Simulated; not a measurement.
The cost of calculations on C7H17AlO

C7H17AlO has 26 atoms, and is taken here as neutral and with spin multiplicity 1. A run at the CCSD(T)/def2-TZVPP level (528 basis functions) needed 3.6 min, on one NVIDIA H100 GPU and 2 threads of an AMD EPYC 7R13 (Zen 3), building on an earlier run.

Neighbour distances include: Al–O 1.72 Å, Al–C 1.97 to 1.98 Å, C–O 1.41 Å, C–C 1.53 to 1.54 Å. Single points, computed with an electronic-structure code. Settings: no search from other starts. Each run used one NVIDIA H100 GPU and 2 threads of an AMD EPYC 7R13 (Zen 3).

Method     Basis                       Energy (hartree)  Correlation energy (hartree)  HOMO–LUMO gap (eV)  Dipole (D)  Wall time  Notes
PBE-D4     def2-TZVP (387 functions)   −594.23245        –                             4.81                –           2.3 s      started from an earlier run
revPBE-D4  def2-TZVP (387 functions)   −594.72246        –                             4.90                –           2.0 s      started from an earlier run
B97M-V     def2-TZVP (387 functions)   −594.75398        –                             5.29                –           3.5 s      started from an earlier run
r²SCAN-D4  def2-TZVP (387 functions)   −594.59515        –                             5.39                0.83        3.4 s      started from an earlier run; also forces
HF         6-31G (119 functions)       −591.63548        –                             12.50               –           1.5 s
B3LYP-D4   6-31G (119 functions)       −594.63284        –                             6.32                –           1.6 s
PBE0-D4    def2-TZVP (387 functions)   −594.30531        –                             6.85                0.85        3.3 s      started from an earlier run; also forces
MP2        def2-TZVP (387 functions)   −593.45045        −1.50599                      –                   –           2.6 s      13 frozen orbitals; started from an earlier run
RPA@PBE    def2-TZVP (387 functions)   −594.36519        −2.51287                      –                   –           5.0 s      13 frozen orbitals; started from an earlier run
CCSD(T)    def2-TZVPP (528 functions)  −593.65752        −1.70746                      –                   –           3.6 min    13 frozen orbitals; started from an earlier run

No ratio to PBE-D4/def2-TZVP is drawn for the higher levels, because of different settings or a start from an earlier run.

The CCSD(T)/def2-TZVPP run was launched with:
    dft run in.yaml --threads 2 --pin off --events-out ev --progress --plain --max-ram 22528MiB --backend cuda --devices 0, --max-vram 18GiB

Each time is the wall time of a single run on a host shared with other jobs, which makes it rough. Other jobs may have used the GPU too. The program was a development build of December 2026, and later builds may differ in speed. Results belong to these settings; their convergence is not shown here.
